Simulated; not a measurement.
# C2H4BN at 6 levels of theory: results, times and hardware

C2H4BN has 8 atoms, and is taken here as neutral and with spin multiplicity 1. A run at the CCSD(T)/def2-TZVPP level (180 basis functions) finished in 58 s, on 2 threads of an Arm Neoverse N1. Every run below took under a minute.

Neighbour distances include: C–N 1.28 to 1.38 Å, B–N 1.48 Å, B–C 1.41 Å, C–H 1.08 Å. Single points, computed with an electronic-structure code. Settings: def2-TZVPP (180 functions). Hardware for each run: 2 threads of an Arm Neoverse N1.

| Method | Energy (hartree) | Correlation energy (hartree) | HOMO–LUMO gap (eV) | Wall time | Notes |
| --- | --- | --- | --- | --- | --- |
| PBE-D4 | −157.99647 | – | – | 2.7 s |  |
| r²SCAN-D4 | −158.10348 | – | – | 5.5 s |  |
| B3LYP-D4 | −158.21537 | – | – | 3.6 s |  |
| PBE0-D4 | −158.00549 | – | 5.94 | 3.6 s |  |
| ωB97M-V | −158.12604 | – | – | 11 s |  |
| CCSD(T) | −157.84096 | −0.68058 | – | 58 s | 4 frozen orbitals |

With matching settings and hardware, r²SCAN-D4 took about 2.1 times as long as PBE-D4, ωB97M-V about 4.1 times and CCSD(T) about 22 times.

The CCSD(T) run was launched with `dft run in.yaml --threads 2 --pin off --events-out ev --progress --plain --max-ram 4352MiB`.

Each time is the wall time of a single run on a shared host, where other jobs can slow it. The times of the program are those of a development build of December 2026. Unless noted, its times include a search for a lower state from other starts. The results hold for the settings shown, and need not be converged.
